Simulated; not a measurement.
# Ti2O4: results and run times by method

Ti2O4 has 6 atoms, and is taken here as neutral and with spin multiplicity 1. A run at the PBE0-D4/def2-TZVPD level (256 basis functions) took 6.5 s, on 4 threads of an Arm Neoverse V2. Every run below took under ten seconds.

Neighbour distances: Ti–Ti 2.70 Å, Ti–O 1.67 to 1.87 Å. Single points, computed with an electronic-structure code. Settings: def2-TZVPD (256 functions); no search from other starts. Each one ran with 4 threads of an Arm Neoverse V2.

| Method | Energy (hartree) | HOMO–LUMO gap (eV) | Wall time | Notes |
| --- | --- | --- | --- | --- |
| PBE-D4 | −1999.53478 | 2.82 | 4.1 s | started from an earlier run |
| r²SCAN-D4 | −2000.05252 | 3.27 | 7.5 s | started from an earlier run |
| PBE0-D4 | −1999.49135 | 5.24 | 6.5 s |  |

No ratio to PBE-D4 is drawn for r²SCAN-D4 or PBE0-D4, because of different settings or a start from an earlier run.

The PBE0-D4 run was launched with `dft run in.yaml --threads 4 --pin off --events-out ev --progress --plain --max-ram 4787MiB`.

Times are wall-clock times, each measured once on a shared host, where other jobs can slow it. The program was a development build of December 2026, and later builds may differ in speed. Results belong to these settings; their convergence is not shown here.
